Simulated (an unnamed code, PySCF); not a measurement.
# C5H6ClNS: results and run times by method

C5H6ClNS (SMILES CSc1[nH]ccc1Cl) has 14 atoms, and is taken here as neutral and with spin multiplicity 1. A run at the CCSD(T)/def2-SVP level (150 basis functions) took 9.6 s in the unnamed code, on 4 threads of an AMD EPYC 9R45 (Zen 5).

Neighbour distances include: C–Cl 1.72 Å, C–S 1.74 to 1.83 Å, C–N 1.37 to 1.38 Å, C–C 1.39 to 1.42 Å. Single points, computed with the unnamed code. Each one ran with 4 threads of an AMD EPYC 9R45 (Zen 5).

| Method | Basis | Energy (hartree) | Correlation energy (hartree) | Wall time | Notes |
| --- | --- | --- | --- | --- | --- |
| MP2 | def2-TZVPP (354 functions) | −1105.78349 | −1.38120 | 3.9 s | 16 frozen orbitals |
| CCSD(T) | def2-SVP (150 functions) | −1105.03077 | −1.20076 | 9.6 s | 16 frozen orbitals |

No cost ratio is given, since the runs differ in settings.

Another geometry was used too. Neighbour distances include: C–Cl 1.71 Å, C–S 1.75 to 1.82 Å, C–N 1.36 Å, C–C 1.37 to 1.41 Å. NMR calculation, run with PySCF 2.14.0 (with in-house routines). Settings: pcSseg-1 (180 functions); density fitting; continuum solvent, tetrahydrofuran; B97-2. Result: mean C shielding 86.8 ppm, mean H shielding 26.93 ppm, HOMO–LUMO gap 6.02 eV.

Neighbour distances include: C–Cl 1.71 Å, C–S 1.75 to 1.82 Å, C–N 1.36 Å, C–C 1.37 to 1.41 Å. Single point, computed with the unnamed code. Settings: def2-SVP (150 functions); no search from other starts. r²SCAN-D4 took 0.72 s on 4 threads of an AMD EPYC 9R45 (Zen 5). Result: energy −1106.62659 hartree.

The CCSD(T)/def2-SVP run was launched with `dft run input.yaml --threads 4 --pin off --max-ram 7830MiB --events-out events.jsonl --progress --plain --runs-dir runs`.

Times are wall-clock times, each measured once on a host shared with other jobs, which makes it rough. The unnamed code was a development build of December 2026, and later builds may differ in speed. Unless noted, its times include a search for a lower state from other starts. The results hold for the settings shown, and need not be converged.
